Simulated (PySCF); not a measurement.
# The cost of calculations on C6H10NS

C6H10NS (SMILES CCc1csc[n+]1C) has 18 atoms, and is taken here with a charge of +1 and with spin multiplicity 1. An NMR calculation at the PBE0/pcSseg-1 level (193 basis functions) needed 40 s in PySCF, on 1 thread of an Intel Xeon Platinum 8488C (Sapphire Rapids).

Neighbour distances: C–S 1.68 to 1.71 Å, C–N 1.32 to 1.44 Å, C–C 1.36 to 1.53 Å, C–H 1.07 to 1.09 Å. NMR calculations, computed with PySCF 2.14.0 (with in-house routines). Settings: density fitting. Each one ran with 1 thread of an Intel Xeon Platinum 8488C (Sapphire Rapids).
- BLYP (6-311G**, 212 functions; continuum solvent, water): 22 s; mean C shielding 93.4 ppm, mean H shielding 28.16 ppm, HOMO–LUMO gap 4.10 eV
- B97-2 (pcSseg-1, 193 functions; continuum solvent, water; also field gradients): 46 s; mean C shielding 97.3 ppm, mean H shielding 27.70 ppm, HOMO–LUMO gap 5.74 eV
- PBE0 (pcSseg-1, 193 functions; also field gradients): 40 s; mean C shielding 96.5 ppm, mean H shielding 27.61 ppm, HOMO–LUMO gap 5.95 eV

No ratio to BLYP/6-311G** is drawn for B97-2/pcSseg-1 or PBE0/pcSseg-1, since the runs differ in settings.

Times are wall-clock times, each measured once on a host shared with other jobs, which makes it rough. Results belong to these settings; their convergence is not shown here.
